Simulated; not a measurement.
# How long does r²SCAN take for LiAu4Se4O12Cl4?

The system is a periodic cell of composition LiAu4Se4O12Cl4. A run at the r²SCAN level (25 atoms, 8×4×3 k mesh) needed 20 min, on 2 threads of an Intel Xeon at 2.5 GHz (Skylake/Cascade Lake).

Cell: 25 atoms, space group P1, edges of 4.475, 9.934 and 11.346 Å, angles of 95.5°, 90.2° and 90°, 20.08 Å³ per atom. Single points with forces, stress, populations and field gradients, computed with an electronic-structure code. Settings: no spin polarisation. Each run used 2 threads of an Intel Xeon at 2.5 GHz (Skylake/Cascade Lake).

| Method | Basis | k mesh | Gap (eV) | Pressure (GPa) | Largest force (eV/Å) | Wall time | Notes |
| --- | --- | --- | --- | --- | --- | --- | --- |
| LDA | PAW, 420 eV | 8×4×3 | none | −6.5 | 1.009 | 9.8 min |  |
| PBE | PAW, 420 eV | 7×3×3 | none | −0.8 | 0.258 | 7.4 min | also fields on a grid |
| r²SCAN | PAW, 500 eV | 8×4×3 | none | −4.1 | 1.037 | 20 min | also fields on a grid |

No ratio to PBE is drawn for r²SCAN, since the runs differ in settings.

The r²SCAN run was launched with `dft run input.yaml --threads 2 --pin off --max-ram 5120MiB --backend cpu --events-out ev --progress --plain --runs-dir out`.

Each time is the wall time of a single run on a shared host, where other jobs can slow it. The program was a development build of December 2026, and later builds may differ in speed. The results hold for the settings shown, and need not be converged.
